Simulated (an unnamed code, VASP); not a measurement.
# What HSE06 cost for La8ZnGa6O24

The system is a supercell of composition La8ZnGa6O24. A run at the HSE06 level (39 atoms, 1×1×1 shifted k mesh) finished in 6.6 min in the unnamed code, on 7 threads of an Arm Neoverse V2.

Cell: 39 atoms, edges of 7.729 Å, angles of 90°, 11.84 Å³ per atom. Single points with forces, populations and analysis of states, run with the unnamed code. Settings: plane waves to 420 eV with PAW; a 1×1×1 shifted k mesh; spin-polarised; symmetry off.
- HSE06: 6.6 min on 7 threads of an Arm Neoverse V2; gap 0.70 eV, largest force 0.525 eV/Å, net moment 4.00 μB
- HSE06: 40 s on one NVIDIA GB300 GPU and 8 threads of an Arm Neoverse V2; gap 0.70 eV, largest force 0.525 eV/Å, net moment 4.00 μB

No ratio is drawn from the two times, since the runs differ in hardware and settings. At one k point in this cell, the results of HSE06 (CPU) and HSE06 (GPU) may be off. The forces show that the atoms are well away from equilibrium.

Cell: 39 atoms, edges of 7.729 Å, angles of 90°, 11.84 Å³ per atom. Its atoms' positions may differ from those above. Single point with forces, stress and populations, run with VASP 6.6.1. Settings: plane waves to 520 eV with PAW (Ga_d, La, O, Zn); a 1×1×1 shifted k mesh; spin-polarised; symmetry off. PBEsol result: gap 0.03 eV, pressure 2.5 GPa, largest force 0.209 eV/Å, net moment 0.11 μB.

The HSE06 (CPU) run was launched with `dft run in.yaml --threads 7 --pin off --max-ram 13300MiB --runs-dir r --events-out ev --progress --plain`.

Each time is the wall time of a single run on a shared host, where other jobs can slow it. Other jobs may have used the GPU too. The times of the unnamed code are those of a development build of December 2026. With spin, its times can include a search for a lower state. Gaps lie between the cell's highest filled and lowest empty level on the k mesh. The 1×1×1 mesh is coarse, and a denser one would cost more. The results hold for the settings shown, and need not be converged.
